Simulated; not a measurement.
What PBE and r²SCAN cost for Pb12O2

The system is a slab of composition Pb12O2. A run at the r²SCAN level (14 atoms, 5×5×1 k mesh) took 6.5 min, on 4 threads of an Arm Neoverse V2. Every run below took under ten minutes.

Cell: 14 atoms, edges of 6.986, 6.986 and 23.863 Å, angles of 90°, 90° and 120°. Single points with forces, computed with an electronic-structure code. Settings: a 5×5×1 k mesh; no spin polarisation.

Method  Basis        Gap (eV)  Largest force (eV/Å)  Wall time  Hardware                    Notes
PBE     PAW, 420 eV  –         2.691                 74 s       4 threads, Arm Neoverse V1
r²SCAN  PAW, 500 eV  none      2.278                 6.5 min    4 threads, Arm Neoverse V2  also DOS

No ratio is drawn from the two times, since the runs differ in hardware and settings. The forces show that the atoms are well away from equilibrium.

The r²SCAN run was launched with:
    dft run input.yaml --threads 4 --pin off --max-ram 11264MiB --backend cpu --events-out ev --progress --plain --runs-dir out

Each time is the wall time of a single run on a host shared with other jobs, which makes it rough. The program was a development build of December 2026, and later builds may differ in speed. Results belong to these settings; their convergence is not shown here.
